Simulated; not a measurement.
# What HF and B3LYP cost for InSiH5OCl2

InSiH5OCl2 has 10 atoms, and is taken here as neutral and with spin multiplicity 1. A geometry optimisation at the B3LYP-D4/def2-SVP level (119 basis functions) needed 27 s, on 4 threads of an Intel Xeon 6975P-C (Granite Rapids). Every run below took under five minutes.

Neighbour distances at the start: In–Cl 2.34 to 2.42 Å, In–O 1.99 Å, Si–H 1.48 to 1.49 Å, O–H 0.97 Å. No bond of normal length joins InHOCl2 and SiH4, which come within 2.50 Å. Geometry optimisation, run with an electronic-structure code. Settings: def2-SVP (119 functions); core potential. B3LYP-D4 took 27 s on 4 threads of an Intel Xeon 6975P-C (Granite Rapids). Result: energy −1478.03744 hartree, dipole 2.27 D.

Neighbour distances at the start: In–Cl 2.33 to 2.41 Å, In–O 1.96 Å, Si–H 1.48 Å, O–H 0.95 Å. No bond of normal length joins InHOCl2 and SiH4, which come within 2.47 Å. Geometry optimisation, computed with an electronic-structure code. Settings: def2-SVP (119 functions); core potential. HF took 81 s on 2 threads of an Intel Xeon Platinum 8175M (Skylake). Result: energy −1474.57837 hartree, dipole 2.32 D.

The B3LYP-D4 run was launched with `dft run input.yaml --threads 4 --pin off --max-ram 5120MiB --backend cpu --events-out ev --progress --plain --runs-dir out`.

Times are wall-clock times, each measured once on a host shared with other jobs, which makes it rough. The times of the program are those of a development build of December 2026. Unless noted, its times include a search for a lower state from other starts. Results belong to these settings; their convergence is not shown here.
